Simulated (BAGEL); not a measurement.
# Timings for GeN2H5: HF and B3LYP

GeN2H5 has 8 atoms, and is taken here with a charge of +1 and with spin multiplicity 1. A run at the B3LYP/6-31G* level (70 basis functions) finished in 13 s in BAGEL, on 1 thread of an Arm Neoverse V1. Every run below took under a minute.

Neighbour distances: Ge–N 1.83 to 1.86 Å, Ge–H 1.54 to 1.55 Å, N–H 1.01 to 1.03 Å. Single points, run with BAGEL 1.2.2. Settings: 6-31G* (70 functions); density fitting with qzvpp-jkfit. Hardware for each run: 1 thread of an Arm Neoverse V1.
- HF: 2.5 s; energy −2186.44547 hartree, HOMO–LUMO gap 7.67 eV
- B3LYP: 13 s; energy −2188.82313 hartree, HOMO–LUMO gap 1.13 eV

No ratio is drawn from the two times, because of a very short run.

The B3LYP run was launched with `BAGEL_NUM_THREADS=1 BAGEL input.json > input.out`.

Each time is the wall time of a single run on a host shared with other jobs, which makes it rough. The results hold for the settings shown, and need not be converged.
